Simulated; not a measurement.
# How long does CCSD(T) take for GePN?

GePN (SMILES [N]1=[Ge]=[P]1) has 3 atoms, and is taken here as neutral and with spin multiplicity 1. A run at the CCSD(T)/def2-TZVPP level (121 basis functions) finished in 14 s, on 1 thread of an Intel Xeon Platinum 8259CL (Cascade Lake). Every run below took under a minute.

Neighbour distances: Ge–P 2.29 Å, Ge–N 1.93 Å, P–N 1.64 Å. Single points, computed with an electronic-structure code. Each run used 1 thread of an Intel Xeon Platinum 8259CL (Cascade Lake).
- PBE0 (def2-TZVPD, 134 functions; also forces): 5.1 s; energy −2472.64525 hartree, HOMO–LUMO gap 3.30 eV, dipole 1.86 D
- CCSD(T) (def2-TZVPP, 121 functions; 15 frozen orbitals): 14 s; energy −2471.13910 hartree, correlation energy −0.60515 hartree

No cost ratio is given, since the runs differ in settings.

Another geometry was used too. Neighbour distances: Ge–P 2.27 Å, Ge–N 1.87 Å, P–N 1.60 Å. Single point, run with an electronic-structure code. Settings: def2-SVP (64 functions); no search from other starts. r²SCAN-D4 took 1.4 s on 1 thread of an Intel Xeon Platinum 8259CL (Cascade Lake). Result: energy −2472.58525 hartree, HOMO–LUMO gap 1.59 eV.

The CCSD(T)/def2-TZVPP run was launched with `dft run input.yaml --threads 1 --pin off --max-ram 2610MiB --events-out events.jsonl --progress --plain --runs-dir runs`.

Each time is the wall time of a single run on a shared host, where other jobs can slow it. The times of the program are those of a development build of December 2026. Unless noted, its times include a search for a lower state from other starts. Results belong to these settings; their convergence is not shown here.
